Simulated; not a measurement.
# SiNH7OCl2: results and run times by method

SiNH7OCl2 has 12 atoms, and is taken here as neutral and with spin multiplicity 1. A run at the CCSD(T)/def2-TZVPP level (286 basis functions) finished in 3.1 min, on 8 threads of an Intel Xeon at 2.5 GHz. Every run below took under five minutes.

Neighbour distances include: Si–Cl 2.08 to 2.15 Å, Si–N 1.81 Å, Si–H 1.48 to 1.73 Å, O–H 0.96 to 1.19 Å. No bond of normal length joins SiNH4Cl2 and H3O, which come within 1.05 Å. The geometry comes from a search for a transition state. Single points, computed with an electronic-structure code. Each one ran with 8 threads of an Intel Xeon at 2.5 GHz.

| Method | Basis | Energy (hartree) | Correlation energy (hartree) | HOMO–LUMO gap (eV) | Wall time | Notes |
| --- | --- | --- | --- | --- | --- | --- |
| BLYP-D4 | def2-TZVPP (286 functions) | −1344.20728 | – | – | 2.9 s |  |
| PBE-D4 | def2-TZVPP (286 functions) | −1343.57677 | – | – | 2.8 s |  |
| B97M-V | def2-TZVPP (286 functions) | −1343.89364 | – | – | 8.5 s |  |
| r²SCAN-D4 | def2-TZVPP (286 functions) | −1344.09342 | – | – | 5.5 s |  |
| HF | STO-3G (44 functions) | −1326.38780 | – | – | 0.36 s |  |
| B3LYP-D4 | def2-TZVPP (286 functions) | −1344.31068 | – | – | 4.8 s |  |
| PBE0-D4 | def2-TZVPP (286 functions) | −1343.67953 | – | 7.81 | 4.9 s |  |
| ωB97M-V | def2-TZVPP (286 functions) | −1344.11207 | – | – | 10 s |  |
| B2PLYP | def2-TZVPP (286 functions) | −1343.75734 | – | – | 9.0 s | 17 frozen orbitals |
| MP2 | def2-QZVPP (534 functions) | −1342.61229 | −1.13455 | – | 34 s | 17 frozen orbitals |
| RPA@PBE | def2-TZVPP (286 functions) | −1343.06374 | −1.69533 | – | 7.5 s | 17 frozen orbitals |
| CCSD(T) | def2-TZVPP (286 functions) | −1342.57850 | −1.14158 | – | 3.1 min | 17 frozen orbitals |

With matching settings and hardware, B2PLYP/def2-TZVPP took about 3.2 times as long as PBE-D4/def2-TZVPP, RPA@PBE/def2-TZVPP about 2.7 times and CCSD(T)/def2-TZVPP about 65 times. No ratio to PBE-D4/def2-TZVPP is drawn for MP2/def2-QZVPP, since the runs differ in settings.

The CCSD(T)/def2-TZVPP run was launched with `dft run in.yaml --threads 8 --pin off --events-out ev --progress --plain --max-ram 19148MiB`.

Times are wall-clock times, each measured once on a host shared with other jobs, which makes it rough. The program was a development build of December 2026, and later builds may differ in speed. Unless noted, its times include a search for a lower state from other starts. The results hold for the settings shown, and need not be converged.
